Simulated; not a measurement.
# The cost of calculations on AlBPF

AlBPF has 4 atoms, and is taken here with a charge of −1 and with spin multiplicity 2. A run at the r²SCAN-D4/def2-SVPD level (91 basis functions) needed 11 s, on 2 threads of an Intel Xeon Platinum 8375C (Ice Lake).

Neighbour distances: Al–F 1.68 Å, B–P 1.65 Å. No bond of normal length joins AlF and BP, which come within 13.06 Å. Single points, computed with an electronic-structure code. Settings: unrestricted. Each one ran with 2 threads of an Intel Xeon Platinum 8375C (Ice Lake).

| Method | Basis | Energy (hartree) | Wall time | Notes |
| --- | --- | --- | --- | --- |
| r²SCAN-D4 | def2-SVPD (91 functions) | −708.07646 | 11 s | no search from other starts |
| HF | STO-3G (28 functions) | −697.99395 | 0.58 s |  |

No ratio is drawn from the two times, since the runs differ in settings. ⟨S²⟩ of the unrestricted determinant reaches 1.55, against 0.75 for a pure spin state.

The r²SCAN-D4/def2-SVPD run was launched with `dft run input.yaml --threads 2 --pin off --max-ram 4350MiB --events-out events.jsonl --progress --plain --runs-dir runs`.

Times are wall-clock times, each measured once on a shared host, where other jobs can slow it. The program was a development build of December 2026, and later builds may differ in speed. Unless noted, its times include a search for a lower state from other starts. Results belong to these settings; their convergence is not shown here.
